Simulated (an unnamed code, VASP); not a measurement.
# What r²SCAN cost for NaTl2H3

The system is a crystal of composition NaTl2H3. A relaxation of cell and atoms at the r²SCAN+rVV10 level (6 atoms, 8×8×8 k mesh) finished in 2.2 min in the unnamed code, on 2 threads of an Arm Neoverse V1.

Starting cell: 6 atoms, space group Immm, edges of 7.170 Å, angles of 153°, 145.5° and 44.3°, 15.73 Å³ per atom. Relaxation of cell and atoms, computed with the unnamed code. Settings: plane waves to 500 eV with PAW; an 8×8×8 k mesh; no spin polarisation. r²SCAN+rVV10 took 2.2 min on 2 threads of an Arm Neoverse V1. Result: relaxed volume 16.05 Å³/atom, no gap.

The cell is the same as at the start above. Single point with forces and stress, computed with VASP 6.6.1. Settings: plane waves to 520 eV with PAW (H, Na_pv, Tl_d); an 8×8×8 k mesh; no spin polarisation; PBEsol. Result: no gap, pressure 0.0 GPa.

The r²SCAN+rVV10 run was launched with `dft run input.yaml --threads 2 --pin off --max-ram 2211MiB --backend cpu --events-out ev --progress --plain --runs-dir out`.

Times are wall-clock times, each measured once on a shared host, where other jobs can slow it. The times of the unnamed code are those of a development build of December 2026. Results belong to these settings; their convergence is not shown here.
